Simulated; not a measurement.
# How long does r²SCAN take for CH5ClFInSi?

CH5ClFInSi (SMILES [CH3][In]([F])[SiH2]Cl) has 10 atoms, and is taken here as neutral and with spin multiplicity 1. A run at the r²SCAN-D4/def2-SVP level (115 basis functions) finished in 2.3 s, on 2 threads of an Intel Xeon Platinum 8259CL (Cascade Lake). Every run below took under ten seconds.

Neighbour distances include: In–Si 2.62 Å, In–F 2.02 Å, In–C 2.26 Å, Si–Cl 2.03 Å. Single points, run with an electronic-structure code. Each one ran with 2 threads of an Intel Xeon Platinum 8259CL (Cascade Lake).

| Method | Basis | Energy (hartree) | HOMO–LUMO gap (eV) | Wall time | Notes |
| --- | --- | --- | --- | --- | --- |
| r²SCAN-D4 | def2-SVP (115 functions) | −1080.45148 | 4.21 | 2.3 s | no search from other starts; core potential |
| HF | STO-3G (60 functions) | −6561.48327 | – | 0.99 s |  |

No ratio is drawn from the two times, since the runs differ in settings.

The r²SCAN-D4/def2-SVP run was launched with `dft run input.yaml --threads 2 --pin off --max-ram 4350MiB --events-out events.jsonl --progress --plain --runs-dir runs`.

Times are wall-clock times, each measured once on a host shared with other jobs, which makes it rough. The program was a development build of December 2026, and later builds may differ in speed. Unless noted, its times include a search for a lower state from other starts. Results belong to these settings; their convergence is not shown here.
